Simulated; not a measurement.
# Si3H3ClF: results and run times by method

Si3H3ClF has 8 atoms, and is taken here with a charge of +1 and with spin multiplicity 1. A run at the r²SCAN-D4/def2-SVP level (101 basis functions) needed 1.0 s, on 2 threads of an Intel Xeon 6975P-C (Granite Rapids). Every run below took under ten seconds.

Neighbour distances: Si–Si 2.21 to 2.37 Å, Si–F 1.63 Å, Cl–H 1.28 Å, Si–H 1.46 Å. No bond of normal length joins HCl and Si3H2F, which come within 2.21 Å. Single points, computed with an electronic-structure code. Each one ran with 2 threads of an Intel Xeon 6975P-C (Granite Rapids).

| Method | Basis | Energy (hartree) | HOMO–LUMO gap (eV) | Wall time | Notes |
| --- | --- | --- | --- | --- | --- |
| r²SCAN-D4 | def2-SVP (101 functions) | −1429.32861 | 0.59 | 1.0 s | no search from other starts |
| HF | STO-3G (44 functions) | −1410.85385 | – | 0.22 s |  |

No ratio is drawn from the two times, since the runs differ in settings.

The r²SCAN-D4/def2-SVP run was launched with `dft run input.yaml --threads 2 --pin off --max-ram 4350MiB --events-out events.jsonl --progress --plain --runs-dir runs`.

Each time is the wall time of a single run on a shared host, where other jobs can slow it. The times of the program are those of a development build of December 2026. Unless noted, its times include a search for a lower state from other starts. Results belong to these settings; their convergence is not shown here.
